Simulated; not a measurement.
# Ti3B3 at 6 levels of theory: results, times and hardware

Ti3B3 has 6 atoms, and is taken here as neutral and with spin multiplicity 4, which need not be its ground state. A run at the MP2/def2-TZVP level (228 basis functions) needed 37 s, on 4 threads of an Arm Neoverse V2, building on an earlier run. Every run below took under a minute.

Neighbour distances: Ti–Ti 2.50 to 2.66 Å, Ti–B 2.06 to 2.22 Å, B–B 1.58 Å. Single points, computed with an electronic-structure code. Settings: unrestricted; no search from other starts. Hardware for each run: 4 threads of an Arm Neoverse V2.
- LDA (def2-TZVP, 228 functions; started from an earlier run): 4.1 s; energy −2615.91228 hartree
- PBE-D4 (def2-TZVP, 228 functions; started from an earlier run): 9.5 s; energy −2622.03803 hartree
- r²SCAN-D4 (def2-TZVP, 228 functions; started from an earlier run): 28 s; energy −2622.63473 hartree
- HF (STO-3G, 69 functions): 1.6 s; energy −2591.96792 hartree
- PBE0-D4 (def2-TZVP, 228 functions; started from an earlier run): 43 s; energy −2622.02167 hartree
- MP2 (def2-TZVP, 228 functions; 18 frozen orbitals; started from an earlier run): 37 s; energy −2620.18371 hartree, correlation energy −1.22171 hartree

No ratio to PBE-D4/def2-TZVP is drawn for r²SCAN-D4/def2-TZVP, PBE0-D4/def2-TZVP or MP2/def2-TZVP, because of a start from an earlier run. ⟨S²⟩ of the unrestricted determinant reaches 6.59, against 3.75 for a pure spin state.

The MP2/def2-TZVP run was launched with `dft run in.yaml --threads 4 --pin off --events-out ev --progress --plain --max-ram 4787MiB`.

Each time is the wall time of a single run on a host shared with other jobs, which makes it rough. The program was a development build of December 2026, and later builds may differ in speed. The results hold for the settings shown, and need not be converged.
